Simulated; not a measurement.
The cost of calculations on Zn16O15F

The system is a supercell of composition Zn16O15F with a charge of +1 per cell. A run at the HSE06 level (32 atoms, 1×1×1 shifted k mesh) finished in 21 s, on 8 threads of an Intel Xeon 6975P-C (Granite Rapids), building on an earlier run. Every run below took under a minute.

Cell: 32 atoms, edges of 6.560, 6.560 and 10.588 Å, angles of 90°, 90° and 120°, 12.33 Å³ per atom. Single points with forces, computed with an electronic-structure code. Settings: a 1×1×1 shifted k mesh; no spin polarisation. Each run used 8 threads of an Intel Xeon 6975P-C (Granite Rapids).

Method  Basis                         Gap (eV)  Largest force (eV/Å)  Wall time  Notes
PBE     PAW (an earlier set), 550 eV  3.20      0.029                 4.5 s
r²SCAN  PAW (an earlier set), 500 eV  3.62      0.097                 5.0 s
HSE06   PAW (an earlier set), 420 eV  5.03      0.148                 21 s       started from an earlier run; also populations and analysis of states

No ratio to PBE is drawn for r²SCAN or HSE06, since the runs differ in settings. At one k point in this cell, the results of HSE06 may be off.

The HSE06 run was launched with:
    dft run input.yaml --threads 8 --pin off --max-ram 19783MiB --backend cpu --events-out ev --progress --plain --runs-dir out

Each time is the wall time of a single run on a host shared with other jobs, which makes it rough. The program was a development build of December 2026, and later builds may differ in speed. Gaps lie between the cell's highest filled and lowest empty level on the k mesh. The 1×1×1 mesh is coarse, and a denser one would cost more. Results belong to these settings; their convergence is not shown here.
